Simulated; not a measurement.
# What HF and r²SCAN cost for SnGeNH5F

SnGeNH5F has 9 atoms, and is taken here with a charge of +1 and with spin multiplicity 1. A run at the r²SCAN-D4/def2-SVP level (111 basis functions) took 1.6 s, on 2 threads of an Intel Xeon Platinum 8375C (Ice Lake). Every run below took under ten seconds.

Neighbour distances: Ge–F 1.87 Å, Ge–N 2.16 Å, Sn–H 1.89 Å, N–H 1.02 Å. No bond of normal length joins GeNH3F, SnH and H, which come within 2.07 Å. Single points, computed with an electronic-structure code. Hardware for each run: 2 threads of an Intel Xeon Platinum 8375C (Ice Lake).

| Method | Basis | Energy (hartree) | HOMO–LUMO gap (eV) | Wall time | Notes |
| --- | --- | --- | --- | --- | --- |
| r²SCAN-D4 | def2-SVP (111 functions) | −2448.30770 | 3.36 | 1.6 s | no search from other starts; core potential |
| HF | STO-3G (60 functions) | −8169.50507 | – | 0.61 s |  |

No cost ratio is given, since the runs differ in settings.

The r²SCAN-D4/def2-SVP run was launched with `dft run input.yaml --threads 2 --pin off --max-ram 4350MiB --events-out events.jsonl --progress --plain --runs-dir runs`.

Times are wall-clock times, each measured once on a host shared with other jobs, which makes it rough. The times of the program are those of a development build of December 2026. Unless noted, its times include a search for a lower state from other starts. The results hold for the settings shown, and need not be converged.
